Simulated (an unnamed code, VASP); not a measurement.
# Timings for SrSi2: HSE06 and more

The system is a crystal of composition SrSi2. A run at the HSE06 level (12 atoms, 4×4×4 k mesh) took 29 s in the unnamed code, on 8 threads of an Intel Xeon Platinum 8488C (Sapphire Rapids).

Cell: 12 atoms, space group P4_332, edges of 6.491 Å, angles of 90°, 22.79 Å³ per atom. Single points with forces and stress, computed with the unnamed code. Settings: plane waves to 420 eV with PAW (an earlier set); no spin polarisation.
- PBEsol (8×8×8 mesh): 6.2 s on 8 threads of an Intel Xeon Platinum 8259CL (Cascade Lake); no gap, pressure 0.0 GPa, largest force 0.006 eV/Å
- HSE06 (4×4×4 mesh): 29 s on 8 threads of an Intel Xeon Platinum 8488C (Sapphire Rapids); gap 0.07 eV, pressure 1.3 GPa, largest force 0.045 eV/Å

No cost ratio is given, since the runs differ in hardware and settings.

Another cell: 12 atoms, space group P4_332, edges of 6.535 Å, angles of 90°, 23.26 Å³ per atom. Single points with forces and stress, computed with VASP 6.6.1. Settings: a 5×5×5 k mesh; no spin polarisation.
- PBE (plane waves to 520 eV with PAW (Si, Sr_sv)): no gap, pressure 0.8 GPa, largest force 0.026 eV/Å
- r²SCAN (plane waves to 440 eV with PAW (Si, Sr_sv); also field gradients): gap 0.14 eV, pressure 0.2 GPa, largest force 0.068 eV/Å

The HSE06 run was launched with `dft run input.yaml --threads 8 --pin off --max-ram 22528MiB --backend cpu --events-out ev --progress --plain --runs-dir out`.

Each time is the wall time of a single run on a shared host, where other jobs can slow it. The times of the unnamed code are those of a development build of December 2026. Gaps are read on the k mesh, which can miss the band edges. The results hold for the settings shown, and need not be converged.
